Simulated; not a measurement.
The cost of calculations on C4H3F3S

C4H3F3S (SMILES FC(F)(F)CC#CS) has 11 atoms, and is taken here as neutral and with spin multiplicity 1. A run at the CCSD(T)/def2-SVP level (131 basis functions) took 15 s, on 2 threads of an Intel Xeon 6975P-C (Granite Rapids). Every run below took under a minute.

Neighbour distances include: C–S 1.70 Å, C–F 1.34 to 1.35 Å, C–C 1.22 to 1.52 Å, S–H 1.36 Å. Single points, run with an electronic-structure code. Each one ran with 2 threads of an Intel Xeon 6975P-C (Granite Rapids).

Method   Basis                       Energy (hartree)  Correlation energy (hartree)  Wall time  Notes
MP2      def2-TZVPP (301 functions)  −850.75568        −1.53683                      9.0 s      12 frozen orbitals
CCSD(T)  def2-SVP (131 functions)    −849.80398        −1.27064                      15 s       12 frozen orbitals

No ratio is drawn from the two times, since the runs differ in settings.

Another geometry was used too. Neighbour distances include: C–S 1.69 Å, C–F 1.34 Å, C–C 1.20 to 1.52 Å, S–H 1.34 Å. Single point, run with an electronic-structure code. Settings: def2-SVP (131 functions); no search from other starts. r²SCAN-D4 took 2.0 s on 2 threads of an Intel Xeon 6975P-C (Granite Rapids). Result: energy −851.18392 hartree, HOMO–LUMO gap 5.10 eV.

The CCSD(T)/def2-SVP run was launched with:
    dft run input.yaml --threads 2 --pin off --max-ram 5220MiB --events-out events.jsonl --progress --plain --runs-dir runs

Each time is the wall time of a single run on a shared host, where other jobs can slow it. The times of the program are those of a development build of December 2026. Unless noted, its times include a search for a lower state from other starts. Results belong to these settings; their convergence is not shown here.
